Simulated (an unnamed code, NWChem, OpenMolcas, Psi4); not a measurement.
# SiNH2F2 at 13 levels of theory: results, times and hardware

SiNH2F2 has 6 atoms, and is taken here with a charge of −1 and with spin multiplicity 1.

Neighbour distances: Si–F 1.66 to 1.67 Å, Si–N 1.63 Å, Si–H 1.52 Å, N–H 1.02 Å. Single points, computed with the unnamed code. Settings: def2-TZVP (142 functions). Hardware for each run: 1 thread of an Arm Neoverse V2.

| Method | Energy (hartree) | Correlation energy (hartree) | Wall time | Notes |
| --- | --- | --- | --- | --- |
| PBE | −545.03269 | – | 2.6 s |  |
| SVWN5 | −542.57743 | – | 1.4 s |  |
| r²SCAN | −545.30218 | – | 5.7 s |  |
| HF | −543.70377 | – | 1.5 s |  |
| B3LYP | −545.46280 | – | 3.3 s |  |
| PBE0-D4 | −545.06166 | – | 3.6 s |  |
| ωB97M-V | −545.35405 | – | 12 s |  |
| B2PLYP | −545.17429 | – | 6.0 s | 8 frozen orbitals |
| MP2 | −544.54501 | −0.84124 | 2.4 s | 8 frozen orbitals |
| RPA@PBE | −544.93191 | −1.28219 | 5.7 s | 8 frozen orbitals |

On like hardware and at like settings, ωB97M-V took about 4.6 times as long as PBE, B2PLYP about 2.3 times and RPA@PBE about 2.2 times. No ratio to PBE is drawn for MP2, since the runs differ in settings.

Another geometry was used too. Neighbour distances: Si–F 1.58 to 1.59 Å, Si–N 1.73 Å, Si–H 1.47 Å, N–H 1.02 Å. Single points, computed with OpenMolcas 26.06. Settings: def2-SVPD (106 functions). Each run used 1 thread of an Arm Neoverse V1.

| Method | Energy (hartree) | Correlation energy (hartree) | HOMO–LUMO gap (eV) | Notes |
| --- | --- | --- | --- | --- |
| PBE | −544.61067 | – | 3.26 |  |
| r²SCAN | −544.87296 | – | 4.07 |  |
| HF | −543.27078 | – | 9.57 |  |
| B3LYP | −545.03586 | – | 4.53 |  |
| B2PLYP | −544.70042 | – | – | 8 frozen orbitals |
| MP2 | −543.95803 | −0.68726 | – | 8 frozen orbitals |
| CCSD(T) | −543.99260 | −0.72182 | – | 8 frozen orbitals; Cholesky decomposition |

The highest filled level lies above zero in at least one run, where the extra charge is then held only by the finite basis.

The geometry is the same as just above. Single points, run with Psi4 1.11. Settings: def2-SVPD (106 functions).

| Method | Energy (hartree) | Correlation energy (hartree) | HOMO–LUMO gap (eV) | Hardware | Notes |
| --- | --- | --- | --- | --- | --- |
| SVWN5 | −542.15341 | – | 3.46 | 1 thread, AMD EPYC 7R43 (Zen 3) |  |
| r²SCAN | −544.87294 | – | 4.07 | 1 thread, Intel Xeon 6975P-C (Granite Rapids) | also forces |
| HF | −543.27078 | – | 9.57 | 1 thread, AMD EPYC 7R43 (Zen 3) |  |
| HSE06 | −544.67400 | – | 4.31 | 1 thread, AMD EPYC 7R43 (Zen 3) |  |
| B2PLYP | −544.70045 | – | – | 1 thread, Intel Xeon Platinum 8259CL (Cascade Lake) | 8 frozen orbitals; density fitting for correlation |
| MP2 | −543.95803 | −0.68726 | – | 1 thread, AMD EPYC 7R43 (Zen 3) | 8 frozen orbitals |
| MP3 | −543.96098 | −0.69020 | – | 1 thread, Intel Xeon Platinum 8259CL (Cascade Lake) | 8 frozen orbitals |

The highest filled level lies above zero in at least one run, where the extra charge is then held only by the finite basis.

The geometry is the same as just above. Single points, computed with NWChem 7.3.0. Settings: def2-SVPD (106 functions). Each one ran with 1 thread of an Intel Xeon 6975P-C (Granite Rapids).

| Method | Energy (hartree) | Correlation energy (hartree) | HOMO–LUMO gap (eV) | Notes |
| --- | --- | --- | --- | --- |
| PBE | −544.61067 | – | 3.26 |  |
| HF | −543.27078 | – | 9.57 |  |
| B3LYP | −545.03586 | – | 4.53 |  |
| MP2 | −543.95803 | −0.68726 | – | 8 frozen orbitals |
| CCSD(T) | −543.99260 | −0.72182 | – | 8 frozen orbitals |

The highest filled level lies above zero in at least one run, where the extra charge is then held only by the finite basis. MP2 gives 95 % of the correlation energy of CCSD(T).

The CCSD(T)/def2-SVPD (OpenMolcas) run was launched with `pymolcas job.inp > job.log`.

Each time is the wall time of a single run on a shared host, where other jobs can slow it. The times of the unnamed code are those of a development build of December 2026. Unless noted, its times include a search for a lower state from other starts. Results belong to these settings; their convergence is not shown here.
